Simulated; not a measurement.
# The cost of calculations on BaLa3Sc4HO12

The system is a periodic cell of composition BaLa3Sc4HO12. A run at the r²SCAN level (21 atoms, 4×3×4 k mesh) took 3.9 min, on 1 thread of an Arm Neoverse V1. Every run below took under five minutes.

Cell: 21 atoms, space group Pm, edges of 5.790, 8.295 and 5.874 Å, angles of 90°, 90.8° and 90°, 13.43 Å³ per atom. Single points with forces, stress, populations and field gradients, computed with an electronic-structure code. Settings: a 4×3×4 k mesh; no spin polarisation. Hardware for each run: 1 thread of an Arm Neoverse V1.

| Method | Basis | Gap (eV) | Pressure (GPa) | Largest force (eV/Å) | Wall time | Notes |
| --- | --- | --- | --- | --- | --- | --- |
| PBE | PAW, 420 eV | 3.83 | −1.3 | 0.176 | 1.8 min |  |
| r²SCAN | PAW, 500 eV | 4.37 | −3.8 | 0.671 | 3.9 min | also fields on a grid |

No ratio is drawn from the two times, since the runs differ in settings.

The r²SCAN run was launched with `dft run input.yaml --threads 1 --pin off --max-ram 2560MiB --backend cpu --events-out ev --progress --plain --runs-dir out`.

Times are wall-clock times, each measured once on a host shared with other jobs, which makes it rough. The program was a development build of December 2026, and later builds may differ in speed. Gaps are read on the k mesh, which can miss the band edges. Results belong to these settings; their convergence is not shown here.
